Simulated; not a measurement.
# What PBE and CCSD(T) cost for Si3Te

Si3Te has 4 atoms, and is taken here as neutral and with spin multiplicity 3, which need not be its ground state. A run at the CCSD(T)/def2-TZVPP level (176 basis functions) took 2.6 min, on 4 threads of an Arm Neoverse V1, building on an earlier run. Every run below took under five minutes.

Neighbour distances: Si–Te 2.54 Å, Si–Si 2.34 to 2.69 Å. Single points, run with an electronic-structure code. Settings: unrestricted; no search from other starts; core potential; started from an earlier run. Hardware for each run: 4 threads of an Arm Neoverse V1.

| Method | Basis | Energy (hartree) | Correlation energy (hartree) | Wall time | Notes |
| --- | --- | --- | --- | --- | --- |
| PBE-D4 | def2-TZVP (161 functions) | −1136.06870 | – | 2.8 s |  |
| r²SCAN-D4 | def2-TZVP (161 functions) | −1136.51913 | – | 8.5 s |  |
| BHLYP-D4 | def2-TZVP (161 functions) | −1136.42798 | – | 5.0 s |  |
| PBE0-D4 | def2-TZVP (161 functions) | −1136.14791 | – | 4.8 s |  |
| ωB97M-V | def2-TZVP (161 functions) | −1136.39615 | – | 16 s |  |
| MP2 | def2-TZVP (161 functions) | −1134.51283 | −0.74743 | 4.0 s | 19 frozen orbitals |
| CCSD(T) | def2-TZVPP (176 functions) | −1134.55803 | −0.79238 | 2.6 min | 19 frozen orbitals |

No ratio to PBE-D4/def2-TZVP is drawn for the higher levels, because of different settings or a start from an earlier run. ⟨S²⟩ of the unrestricted determinant reaches 2.20, against 2.00 for a pure spin state.

The CCSD(T)/def2-TZVPP run was launched with `dft run in.yaml --threads 4 --pin off --events-out ev --progress --plain --max-ram 4787MiB`.

Times are wall-clock times, each measured once on a shared host, where other jobs can slow it. The program was a development build of December 2026, and later builds may differ in speed. Results belong to these settings; their convergence is not shown here.
